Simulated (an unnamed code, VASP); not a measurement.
# Timings for Al3B2Sb: r²SCAN

The system is a crystal of composition Al3B2Sb. A run at the r²SCAN level (6 atoms, 10×10×10 k mesh) needed 64 s in the unnamed code, on 1 thread of an Arm Neoverse V2.

Starting cell: 6 atoms, space group Amm2, edges of 3.067, 9.112 and 9.112 Å, angles of 21.1°, 90° and 90°, 15.26 Å³ per atom. Relaxation of cell and atoms, computed with VASP 6.6.1. Settings: plane waves to 500 eV with PAW (Al, B, Sb); a 6×6×6 k mesh; no spin polarisation; PBE. Result: relaxed volume 15.56 Å³/atom, no gap.

Another cell: 6 atoms, space group Amm2, edges of 3.018, 9.688 and 9.688 Å, angles of 19.2°, 90° and 90°, 15.56 Å³ per atom. Single point with forces and stress, run with the unnamed code. Settings: plane waves to 500 eV with PAW; a 10×10×10 k mesh; no spin polarisation. r²SCAN took 64 s on 1 thread of an Arm Neoverse V2. Result: no gap, pressure −1.6 GPa, largest force 0.128 eV/Å.

The r²SCAN run was launched with `dft run input.yaml --threads 1 --pin off --max-ram 2560MiB --backend cpu --events-out ev --progress --plain --runs-dir out`.

Times are wall-clock times, each measured once on a host shared with other jobs, which makes it rough. The unnamed code was a development build of December 2026, and later builds may differ in speed. The results hold for the settings shown, and need not be converged.
